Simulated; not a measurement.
GeSiHSBr at 2 levels of theory: results, times and hardware

GeSiHSBr (SMILES [Br][Ge]1=[Si]=[SH]1) has 5 atoms, and is taken here as neutral and with spin multiplicity 1. A run at the r²SCAN-D4/def2-SVP level (105 basis functions) took 8.4 s, on 1 thread of an AMD EPYC (Zen 3).

Neighbour distances include: Ge–Br 2.44 Å, Ge–S 2.51 Å, Ge–Si 2.46 Å, Si–S 2.47 Å. Single points, computed with an electronic-structure code. Each one ran with 1 thread of an AMD EPYC (Zen 3).

Method     Basis                     Energy (hartree)  HOMO–LUMO gap (eV)  Wall time  Notes
r²SCAN-D4  def2-SVP (105 functions)  −5338.61839       1.42                8.4 s      no search from other starts
HF         STO-3G (55 functions)     −5275.75691       –                   2.0 s

No cost ratio is given, since the runs differ in settings.

The r²SCAN-D4/def2-SVP run was launched with:
    dft run input.yaml --threads 1 --pin off --max-ram 2610MiB --events-out events.jsonl --progress --plain --runs-dir runs

Times are wall-clock times, each measured once on a host shared with other jobs, which makes it rough. The program was a development build of December 2026, and later builds may differ in speed. Unless noted, its times include a search for a lower state from other starts. Results belong to these settings; their convergence is not shown here.
